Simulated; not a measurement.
# Timings for Si2PF2: HF and r²SCAN

Si2PF2 (SMILES F[Si](F)=P#[Si-]) has 5 atoms, and is taken here with a charge of −1 and with spin multiplicity 1. A run at the r²SCAN-D4/def2-SVPD level (118 basis functions) took 2.5 s, on 2 threads of an Arm Neoverse V2. Every run below took under ten seconds.

Neighbour distances: Si–P 2.07 to 2.30 Å, Si–F 1.68 Å. Single points, computed with an electronic-structure code. Each run used 2 threads of an Arm Neoverse V2.

| Method | Basis | Energy (hartree) | HOMO–LUMO gap (eV) | Wall time | Notes |
| --- | --- | --- | --- | --- | --- |
| r²SCAN-D4 | def2-SVPD (118 functions) | −1119.57457 | 1.61 | 2.5 s | no search from other starts |
| HF | STO-3G (37 functions) | −1103.97391 | – | 0.18 s |  |

No ratio is drawn from the two times, since the runs differ in settings.

The r²SCAN-D4/def2-SVPD run was launched with `dft run input.yaml --threads 2 --pin off --max-ram 4350MiB --events-out events.jsonl --progress --plain --runs-dir runs`.

Each time is the wall time of a single run on a host shared with other jobs, which makes it rough. The program was a development build of December 2026, and later builds may differ in speed. Unless noted, its times include a search for a lower state from other starts. Results belong to these settings; their convergence is not shown here.
